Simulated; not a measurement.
# The cost of calculations on C5H8Se

C5H8Se (SMILES CC1=CC[Se]C1) has 14 atoms, and is taken here as neutral and with spin multiplicity 1. A run at the CCSD(T)/def2-SVP level (142 basis functions) needed 29 s, on 4 threads of an Arm Neoverse V2. Every run below took under a minute.

Neighbour distances: C–Se 1.96 Å, C–C 1.34 to 1.50 Å, C–H 1.10 Å. Single points, computed with an electronic-structure code. Hardware for each run: 4 threads of an Arm Neoverse V2.
- MP2 (def2-TZVPP, 315 functions; 14 frozen orbitals): 8.7 s; energy −2595.00154 hartree, correlation energy −1.10633 hartree
- CCSD(T) (def2-SVP, 142 functions; 14 frozen orbitals): 29 s; energy −2594.38984 hartree, correlation energy −1.00595 hartree

No cost ratio is given, since the runs differ in settings.

Another geometry was used too. Neighbour distances: C–Se 1.97 to 1.98 Å, C–C 1.32 to 1.50 Å, C–H 1.08 to 1.09 Å. Single point, run with an electronic-structure code. Settings: def2-SVP (142 functions); no search from other starts. r²SCAN-D4 took 1.9 s on 4 threads of an Arm Neoverse V2. Result: energy −2596.32032 hartree.

The CCSD(T)/def2-SVP run was launched with `dft run input.yaml --threads 4 --pin off --max-ram 7830MiB --events-out events.jsonl --progress --plain --runs-dir runs`.

Times are wall-clock times, each measured once on a host shared with other jobs, which makes it rough. The program was a development build of December 2026, and later builds may differ in speed. Unless noted, its times include a search for a lower state from other starts. Results belong to these settings; their convergence is not shown here.
